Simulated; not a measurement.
# Pt3Cd: results and run times by method

The system is a crystal of composition Pt3Cd. A relaxation of cell and atoms at the r²SCAN level (4 atoms, 10×10×10 k mesh) needed 78 s, on 1 thread of an Arm Neoverse V1.

Starting cell: 4 atoms, space group Pm-3m, edges of 4.011 Å, angles of 90°, 16.13 Å³ per atom. Relaxations of cell and atoms, run with an electronic-structure code. Settings: no spin polarisation.
- PBE (plane waves to 420 eV with PAW; 12×12×12 mesh): 87 s on 1 thread of an Intel Xeon Platinum 8259CL (Cascade Lake); relaxed volume 16.45 Å³/atom, no gap
- r²SCAN (plane waves to 500 eV with PAW; 10×10×10 mesh): 78 s on 1 thread of an Arm Neoverse V1; relaxed volume 16.04 Å³/atom, no gap

No cost ratio is given, since the runs differ in hardware and settings.

The r²SCAN run was launched with `dft run input.yaml --threads 1 --pin off --max-ram 2560MiB --backend cpu --events-out ev --progress --plain --runs-dir out`.

Times are wall-clock times, each measured once on a shared host, where other jobs can slow it. The program was a development build of December 2026, and later builds may differ in speed. The results hold for the settings shown, and need not be converged.
